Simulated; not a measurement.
# CH7SbSi: results and run times by method

CH7SbSi (SMILES [SiH2][CH2][SbH3+]) has 10 atoms, and is taken here with a charge of +1 and with spin multiplicity 2. A run at the r²SCAN-D4/def2-SVP level (93 basis functions) took 3.0 s, on 2 threads of an Intel Xeon at 2.7 GHz.

Neighbour distances include: C–Sb 2.13 Å, Si–C 1.94 Å, Sb–H 1.64 to 1.67 Å, Si–H 1.46 to 1.47 Å. Single points, run with an electronic-structure code. Settings: unrestricted. Each run used 2 threads of an Intel Xeon at 2.7 GHz.
- r²SCAN-D4 (def2-SVP, 93 functions; no search from other starts; core potential): 3.0 s; energy −571.60037 hartree
- HF (STO-3G, 48 functions): 0.81 s; energy −6578.21529 hartree

No cost ratio is given, since the runs differ in settings.

The r²SCAN-D4/def2-SVP run was launched with `dft run input.yaml --threads 2 --pin off --max-ram 4350MiB --events-out events.jsonl --progress --plain --runs-dir runs`.

Each time is the wall time of a single run on a shared host, where other jobs can slow it. The times of the program are those of a development build of December 2026. Unless noted, its times include a search for a lower state from other starts. Results belong to these settings; their convergence is not shown here.
